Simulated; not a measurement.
# Timings for C10H14RuSi2: PBE, PBE0 and more

C10H14RuSi2 has 27 atoms, and is taken here with a charge of +1 and with spin multiplicity 2. A run at the PBE0-D4/def2-SVP level (277 basis functions) took 79 s, on 4 threads of an Arm Neoverse V1. Every run below took under five minutes.

Neighbour distances include: Ru–C 2.17 to 2.19 Å, Si–C 1.87 Å, C–C 1.44 to 1.45 Å, Si–H 1.50 to 1.51 Å. Single points, run with an electronic-structure code. Settings: def2-SVP (277 functions); unrestricted; no search from other starts; core potential. Each run used 4 threads of an Arm Neoverse V1.

| Method | Energy (hartree) | Wall time | Notes |
| --- | --- | --- | --- |
| PBE-D4 | −1061.94583 | 22 s | started from an earlier run |
| r²SCAN-D4 | −1062.46332 | 2.0 min | started from an earlier run |
| PBE0-D4 | −1062.00315 | 79 s |  |

No ratio to PBE-D4 is drawn for r²SCAN-D4 or PBE0-D4, because of different settings or a start from an earlier run.

The PBE0-D4 run was launched with `dft run in.yaml --threads 4 --pin off --events-out ev --progress --plain --max-ram 6963MiB`.

Each time is the wall time of a single run on a host shared with other jobs, which makes it rough. The program was a development build of December 2026, and later builds may differ in speed. Results belong to these settings; their convergence is not shown here.
